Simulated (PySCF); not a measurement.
What HF and PBE0 cost for C5H11BO2

C5H11BO2 (SMILES C=CC(C)CB(O)O) has 19 atoms, and is taken here as neutral and with spin multiplicity 1. An NMR calculation at the PBE0/pcSseg-1 level (191 basis functions) finished in 30 s in PySCF, on 1 thread of an Arm Neoverse V1.

Neighbour distances include: B–O 1.36 Å, C–C 1.32 to 1.54 Å, B–C 1.60 Å, O–H 0.96 Å. NMR calculation, run with PySCF 2.14.0 (with in-house routines). Settings: pcSseg-1 (191 functions); density fitting. PBE0 took 30 s on 1 thread of an Arm Neoverse V1. Result: mean C shielding 116.1 ppm, mean H shielding 28.95 ppm, HOMO–LUMO gap 7.63 eV.

Neighbour distances include: B–O 1.36 Å, C–C 1.32 to 1.54 Å, B–C 1.60 Å, O–H 0.96 Å. Single point, run with PySCF 2.14.0 (with in-house routines). Settings: 6-31+G* (166 functions); density fitting. HF took 3.4 s on 1 thread of an Arm Neoverse V1. Result: energy −370.24977 hartree, HOMO–LUMO gap 10.62 eV, dipole 2.92 D.

Times are wall-clock times, each measured once on a shared host, where other jobs can slow it. Results belong to these settings; their convergence is not shown here.
